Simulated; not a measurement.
Timings for CFOSi: HF and r²SCAN

CFOSi (SMILES [C+]#[Si-]([O-])F) has 4 atoms, and is taken here with a charge of −1 and with spin multiplicity 1. A run at the r²SCAN-D4/def2-SVPD level (90 basis functions) needed 3.9 s, on 2 threads of an AMD EPYC (Zen 3). Every run below took under ten seconds.

Neighbour distances: Si–F 1.70 Å, Si–O 1.53 Å, Si–C 1.79 Å. Single points, run with an electronic-structure code. Each run used 2 threads of an AMD EPYC (Zen 3).

Method     Basis                     Energy (hartree)  Wall time  Notes
r²SCAN-D4  def2-SVPD (90 functions)  −502.23592        3.9 s      no search from other starts
HF         STO-3G (24 functions)     −494.44889        1.3 s

No ratio is drawn from the two times, since the runs differ in settings.

The r²SCAN-D4/def2-SVPD run was launched with:
    dft run input.yaml --threads 2 --pin off --max-ram 4350MiB --events-out events.jsonl --progress --plain --runs-dir runs

Each time is the wall time of a single run on a shared host, where other jobs can slow it. The times of the program are those of a development build of December 2026. Unless noted, its times include a search for a lower state from other starts. The results hold for the settings shown, and need not be converged.
